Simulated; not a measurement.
# Timings for C5H8ClNO: r²SCAN, CCSD(T) and more

C5H8ClNO (SMILES CC(=O)NC=CCCl) has 16 atoms, and is taken here as neutral and with spin multiplicity 1. A run at the CCSD(T)/def2-SVP level (156 basis functions) needed 2.2 min, on 2 threads of an Intel Xeon at 2.5 GHz (Skylake/Cascade Lake). Every run below took under five minutes.

Neighbour distances include: C–Cl 1.84 Å, C–O 1.21 Å, C–N 1.39 Å, C–C 1.34 to 1.52 Å. Single points, computed with an electronic-structure code. Each run used 2 threads of an Intel Xeon at 2.5 GHz (Skylake/Cascade Lake).

| Method | Basis | Energy (hartree) | Correlation energy (hartree) | Wall time | Notes |
| --- | --- | --- | --- | --- | --- |
| MP2 | def2-TZVPP (371 functions) | −784.39389 | −1.44150 | 46 s | 12 frozen orbitals |
| CCSD(T) | def2-SVP (156 functions) | −783.68441 | −1.25896 | 2.2 min | 12 frozen orbitals |

No ratio is drawn from the two times, since the runs differ in settings.

Another geometry was used too. Neighbour distances include: C–Cl 1.81 Å, C–O 1.21 Å, C–N 1.37 to 1.39 Å, C–C 1.33 to 1.51 Å. Single point, computed with an electronic-structure code. Settings: def2-SVP (156 functions); no search from other starts. r²SCAN-D4 took 7.5 s on 2 threads of an Intel Xeon at 2.5 GHz (Skylake/Cascade Lake). Result: energy −784.92575 hartree, HOMO–LUMO gap 4.48 eV.

The CCSD(T)/def2-SVP run was launched with `dft run input.yaml --threads 2 --pin off --max-ram 5220MiB --events-out events.jsonl --progress --plain --runs-dir runs`.

Each time is the wall time of a single run on a host shared with other jobs, which makes it rough. The program was a development build of December 2026, and later builds may differ in speed. Unless noted, its times include a search for a lower state from other starts. Results belong to these settings; their convergence is not shown here.
